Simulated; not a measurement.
# C7H9N: results and run times by method

C7H9N has 17 atoms, and is taken here with a charge of +1 and with spin multiplicity 2. A run at the CCSD(T)/def2-TZVPP level (374 basis functions) needed 4.6 min, on one NVIDIA H100 GPU and 2 threads of an AMD EPYC 7R13 (Zen 3). Every run below took under five minutes.

Neighbour distances: C–N 1.39 Å, C–C 1.38 to 1.50 Å, N–H 1.01 Å, C–H 1.08 to 1.10 Å. Single points, computed with an electronic-structure code. Settings: unrestricted. Hardware for each run: one NVIDIA H100 GPU and 2 threads of an AMD EPYC 7R13 (Zen 3).

| Method | Basis | Energy (hartree) | Correlation energy (hartree) | Wall time | Notes |
| --- | --- | --- | --- | --- | --- |
| PBE-D4 | def2-TZVPP (374 functions) | −326.35616 | – | 7.0 s |  |
| r²SCAN-D4 | def2-TZVPP (374 functions) | −326.58106 | – | 8.0 s |  |
| B3LYP-D4 | def2-TZVPP (374 functions) | −326.79808 | – | 4.9 s |  |
| PBE0-D4 | def2-TZVPP (374 functions) | −326.38598 | – | 7.5 s |  |
| ωB97M-V | def2-TZVPP (374 functions) | −326.62075 | – | 14 s |  |
| B2PLYP | def2-TZVPP (374 functions) | −326.47276 | – | 7.0 s | 8 frozen orbitals |
| MP2 | def2-QZVPP (726 functions) | −326.01021 | −1.34284 | 3.3 min | 8 frozen orbitals |
| CCSD(T) | def2-TZVPP (374 functions) | −326.04484 | −1.39129 | 4.6 min | 8 frozen orbitals |

No ratio to PBE-D4/def2-TZVPP is drawn for the higher levels, because of different settings or searches for a lower state. ⟨S²⟩ of the unrestricted determinant reaches 1.10, against 0.75 for a pure spin state.

The CCSD(T)/def2-TZVPP run was launched with `dft run in.yaml --threads 2 --pin off --events-out ev --progress --plain --max-ram 32768MiB --backend cuda --devices 0, --max-vram 18GiB`.

Times are wall-clock times, each measured once on a host shared with other jobs, which makes it rough. Other jobs may have used the GPU too. The times of the program are those of a development build of December 2026. Unless noted, its times include a search for a lower state from other starts. The results hold for the settings shown, and need not be converged.
